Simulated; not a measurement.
# Timings for Mg3Te2O: PBE and r²SCAN

The system is a crystal of composition Mg3Te2O. A run at the r²SCAN level (12 atoms, 6×6×6 k mesh) finished in 2.6 min, on 1 thread of an Arm Neoverse V1. Every run below took under five minutes.

Cell: 12 atoms, space group Cmcm, edges of 7.413, 7.413 and 6.168 Å, angles of 90°, 90° and 54.1°, 22.87 Å³ per atom. Single points, run with an electronic-structure code. Settings: a 6×6×6 k mesh; no spin polarisation. Each one ran with 1 thread of an Arm Neoverse V1.
- PBE (plane waves to 420 eV with PAW; started from an earlier run; also analysis of states): 1.9 min; gap 1.67 eV
- r²SCAN (plane waves to 500 eV with PAW; also forces and stress): 2.6 min; gap 2.31 eV, pressure −1.1 GPa, largest force 0.087 eV/Å

No ratio is drawn from the two times, since the runs differ in settings.

The r²SCAN run was launched with `dft run input.yaml --threads 1 --pin off --max-ram 2560MiB --backend cpu --events-out ev --progress --plain --runs-dir out`.

Each time is the wall time of a single run on a host shared with other jobs, which makes it rough. The program was a development build of December 2026, and later builds may differ in speed. Gaps are read on the k mesh, which can miss the band edges. Results belong to these settings; their convergence is not shown here.
